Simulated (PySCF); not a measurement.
# C6H9ClO: results and run times by method

C6H9ClO (SMILES COC=CCC=CCl) has 17 atoms, and is taken here as neutral and with spin multiplicity 1. An NMR calculation at the PBE0/pcSseg-1 level (188 basis functions) took 55 s in PySCF, on 1 thread of an Arm Neoverse N1. Every run below took under five minutes.

Neighbour distances: C–Cl 1.73 Å, C–O 1.36 to 1.41 Å, C–C 1.32 to 1.50 Å, C–H 1.08 to 1.10 Å. NMR calculations, run with PySCF 2.14.0 (with in-house routines). Settings: density fitting. Each one ran with 1 thread of an Arm Neoverse N1.

| Method | Basis | Mean C shielding (ppm) | Mean H shielding (ppm) | HOMO–LUMO gap (eV) | Wall time | Notes |
| --- | --- | --- | --- | --- | --- | --- |
| BLYP | def2-SVPD (242 functions) | 92.1 | 27.28 | 4.29 | 80 s |  |
| PBE0 | pcSseg-1 (188 functions) | 83.4 | 27.21 | 6.46 | 55 s | also field gradients and fields on a grid |

No cost ratio is given, since the runs differ in settings.

Times are wall-clock times, each measured once on a shared host, where other jobs can slow it. Results belong to these settings; their convergence is not shown here.
